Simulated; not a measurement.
# Timings for In4N4: r²SCAN and HSE06

The system is an interface cell of composition In4N4. A run at the HSE06 level (8 atoms, 3×4×2 k mesh) finished in 42 s, on one NVIDIA H100 GPU and 2 threads of an AMD EPYC 7R13 (Zen 3). Every run below took under a minute.

Cell: 8 atoms, edges of 5.661, 3.537 and 6.151 Å, angles of 90°. Single points with forces, populations and analysis of states, run with an electronic-structure code. Settings: a 3×4×2 k mesh; no spin polarisation. Each run used one NVIDIA H100 GPU and 2 threads of an AMD EPYC 7R13 (Zen 3).

| Method | Basis | Gap (eV) | Largest force (eV/Å) | Wall time |
| --- | --- | --- | --- | --- |
| r²SCAN | PAW, 500 eV | 0.11 | 0.012 | 23 s |
| HSE06 | PAW, 420 eV | 0.77 | 0.008 | 42 s |

No cost ratio is given, since the runs differ in settings.

The HSE06 run was launched with `dft run in.yaml --threads 2 --pin off --max-ram 30400MiB --runs-dir r --events-out ev --progress --plain --backend cuda --devices 0, --max-vram 18GiB`.

Each time is the wall time of a single run on a shared host, where other jobs can slow it. Other jobs may have used the GPU too. The program was a development build of December 2026, and later builds may differ in speed. Gaps lie between the cell's highest filled and lowest empty level on the k mesh. The results hold for the settings shown, and need not be converged.
